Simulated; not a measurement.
# CH4BFSi: results and run times by method

CH4BFSi (SMILES FBC=[SiH2]) has 8 atoms, and is taken here as neutral and with spin multiplicity 1. A run at the CCSD(T)/def2-TZVPP level (191 basis functions) needed 52 s, on 2 threads of an Arm Neoverse V2. Every run below took under a minute.

Neighbour distances include: Si–C 1.71 Å, B–F 1.34 Å, B–C 1.52 Å, Si–H 1.48 Å. Single points, run with an electronic-structure code. Settings: def2-TZVPP (191 functions). Each run used 2 threads of an Arm Neoverse V2.

| Method | Energy (hartree) | Correlation energy (hartree) | HOMO–LUMO gap (eV) | Wall time | Notes |
| --- | --- | --- | --- | --- | --- |
| PBE-D4 | −454.44065 | – | – | 1.9 s |  |
| r²SCAN-D4 | −454.67133 | – | – | 4.1 s |  |
| B3LYP-D4 | −454.82262 | – | – | 2.9 s |  |
| PBE0-D4 | −454.47875 | – | 5.03 | 2.9 s |  |
| ωB97M-V | −454.69958 | – | – | 9.0 s |  |
| CCSD(T) | −454.02679 | −0.68550 | – | 52 s | 8 frozen orbitals |

On like hardware and at like settings, r²SCAN-D4 took about 2.2 times as long as PBE-D4, ωB97M-V about 4.8 times and CCSD(T) about 28 times.

The CCSD(T) run was launched with `dft run in.yaml --threads 2 --pin off --events-out ev --progress --plain --max-ram 4352MiB`.

Each time is the wall time of a single run on a shared host, where other jobs can slow it. The times of the program are those of a development build of December 2026. Unless noted, its times include a search for a lower state from other starts. Results belong to these settings; their convergence is not shown here.
